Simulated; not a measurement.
# Timings for CH7ClSi: PBE, CCSD(T) and more

CH7ClSi has 10 atoms, and is taken here as neutral and with spin multiplicity 1. A run at the CCSD(T)/def2-TZVPP level (213 basis functions) took 53 s, on 4 threads of an Intel Xeon at 2.5 GHz. Every run below took under a minute.

Neighbour distances include: Si–Cl 2.06 Å, Si–C 1.86 Å, Si–H 1.48 Å, C–H 1.09 Å. No bond of normal length joins CH5ClSi and H2, which come within 3.03 Å. The geometry need not be a minimum. Single points, run with an electronic-structure code. Each one ran with 4 threads of an Intel Xeon at 2.5 GHz.

| Method | Basis | Energy (hartree) | Correlation energy (hartree) | HOMO–LUMO gap (eV) | Wall time | Notes |
| --- | --- | --- | --- | --- | --- | --- |
| LDA | def2-TZVPP (213 functions) | −788.98381 | – | – | 2.0 s |  |
| PBE-D4 | def2-TZVPP (213 functions) | −791.67215 | – | – | 2.7 s |  |
| B97M-V | def2-TZVPP (213 functions) | −791.88649 | – | – | 9.5 s |  |
| r²SCAN-D4 | def2-TZVPP (213 functions) | −791.99364 | – | – | 4.8 s |  |
| HF | STO-3G (30 functions) | −781.68747 | – | – | 0.35 s |  |
| B3LYP-D4 | def2-TZVPP (213 functions) | −792.13627 | – | – | 3.8 s |  |
| PBE0-D4 | def2-TZVPP (213 functions) | −791.75214 | – | 9.19 | 4.0 s |  |
| ωB97M-V | def2-TZVPP (213 functions) | −791.98974 | – | – | 11 s |  |
| PBE-QIDH | def2-TZVPP (213 functions) | −791.57779 | – | – | 6.5 s | 11 frozen orbitals |
| MP2 | def2-QZVPP (407 functions) | −791.04271 | −0.57123 | – | 27 s | 11 frozen orbitals |
| RPA@PBE | def2-TZVPP (213 functions) | −791.35762 | −0.94867 | – | 7.0 s | 11 frozen orbitals |
| CCSD(T) | def2-TZVPP (213 functions) | −791.05115 | −0.60419 | – | 53 s | 11 frozen orbitals |

With matching settings and hardware, PBE-QIDH/def2-TZVPP took about 2.4 times as long as PBE-D4/def2-TZVPP, RPA@PBE/def2-TZVPP about 2.6 times and CCSD(T)/def2-TZVPP about 19 times. No ratio to PBE-D4/def2-TZVPP is drawn for MP2/def2-QZVPP, since the runs differ in settings.

The CCSD(T)/def2-TZVPP run was launched with `dft run in.yaml --threads 4 --pin off --events-out ev --progress --plain --max-ram 9574MiB`.

Times are wall-clock times, each measured once on a host shared with other jobs, which makes it rough. The program was a development build of December 2026, and later builds may differ in speed. Unless noted, its times include a search for a lower state from other starts. The results hold for the settings shown, and need not be converged.
